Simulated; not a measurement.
# C2H7NO: results and run times by method

C2H7NO (SMILES CNCO) has 11 atoms, and is taken here as neutral and with spin multiplicity 1. A run at the CCSD(T)/def2-TZVPP level (222 basis functions) needed 2.4 min, on 2 threads of an Arm Neoverse V1.

Neighbour distances include: C–O 1.40 Å, C–N 1.44 to 1.45 Å, O–H 0.96 Å, N–H 1.01 Å. Single points, computed with an electronic-structure code. Each one ran with 2 threads of an Arm Neoverse V1.

| Method | Basis | Energy (hartree) | Correlation energy (hartree) | HOMO–LUMO gap (eV) | Dipole (D) | Wall time | Notes |
| --- | --- | --- | --- | --- | --- | --- | --- |
| BLYP-D4 | def2-TZVPP (222 functions) | −210.40605 | – | 5.63 | – | 2.4 s |  |
| revPBE-D4 | def2-TZVPP (222 functions) | −210.42667 | – | 5.77 | – | 2.4 s |  |
| B97M-V | def2-TZVPP (222 functions) | −210.43742 | – | 6.40 | – | 11 s |  |
| r²SCAN-D4 | def2-TZVPP (222 functions) | −210.35320 | – | 6.78 | 1.59 | 5.5 s | also forces |
| HSE06-D4 | def2-TZVPP (222 functions) | −210.22381 | – | 7.22 | – | 3.5 s |  |
| LC-ωPBE | def2-TZVPP (222 functions) | −210.35184 | – | 12.85 | – | 3.1 s |  |
| PBE0-D4 | def2-TZVPP (222 functions) | −210.23543 | – | 8.00 | – | 3.0 s |  |
| PBE-QIDH | def2-TZVPP (222 functions) | −210.20265 | – | – | – | 7.0 s | 4 frozen orbitals |
| MP2 | def2-QZVPP (438 functions) | −210.06755 | −0.86408 | – | – | 34 s | 4 frozen orbitals |
| RPA@PBE | def2-TZVPP (222 functions) | −210.45445 | −1.30298 | – | – | 7.0 s | 4 frozen orbitals |
| CCSD(T) | def2-TZVPP (222 functions) | −210.06390 | −0.87074 | – | – | 2.4 min | 4 frozen orbitals |

At the same numerical settings on the same kind of machine, PBE-QIDH/def2-TZVPP took about 2.9 times as long as BLYP-D4/def2-TZVPP, RPA@PBE/def2-TZVPP about 2.9 times and CCSD(T)/def2-TZVPP about 59 times. No ratio to BLYP-D4/def2-TZVPP is drawn for r²SCAN-D4/def2-TZVPP or MP2/def2-QZVPP, since the runs differ in settings.

The CCSD(T)/def2-TZVPP run was launched with `dft run in.yaml --threads 2 --pin off --events-out ev --progress --plain --max-ram 4352MiB`.

Times are wall-clock times, each measured once on a host shared with other jobs, which makes it rough. The program was a development build of December 2026, and later builds may differ in speed. Unless noted, its times include a search for a lower state from other starts. Results belong to these settings; their convergence is not shown here.
